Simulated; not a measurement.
# The cost of calculations on Cd4Se3

Cd4Se3 has 7 atoms, and is taken here with a charge of +1 and with spin multiplicity 2. A run at the MP2/def2-SVP level (220 basis functions) took 55 s, on 4 threads of an Arm Neoverse N1, building on an earlier run. Every run below took under five minutes.

Neighbour distances: Cd–Cd 2.85 to 3.46 Å, Cd–Se 2.67 Å, Se–Se 2.31 Å. Single points, run with an electronic-structure code. Settings: unrestricted; no search from other starts; core potential; started from an earlier run. Each run used 4 threads of an Arm Neoverse N1.

| Method | Basis | Energy (hartree) | Correlation energy (hartree) | Wall time | Notes |
| --- | --- | --- | --- | --- | --- |
| PBE-D4 | def2-SVP (220 functions) | −7873.57427 | – | 17 s |  |
| r²SCAN-D4 | def2-TZVP (304 functions) | −7875.85729 | – | 61 s |  |
| PBE0-D4 | def2-SVP (220 functions) | −7873.74241 | – | 35 s |  |
| MP2 | def2-SVP (220 functions) | −7868.04168 | −2.19027 | 55 s | 27 frozen orbitals |

No ratio to PBE-D4/def2-SVP is drawn for r²SCAN-D4/def2-TZVP, PBE0-D4/def2-SVP or MP2/def2-SVP, because of different settings or a start from an earlier run.

The MP2/def2-SVP run was launched with `dft run in.yaml --threads 4 --pin off --events-out ev --progress --plain --max-ram 6963MiB`.

Each time is the wall time of a single run on a shared host, where other jobs can slow it. The program was a development build of December 2026, and later builds may differ in speed. The results hold for the settings shown, and need not be converged.
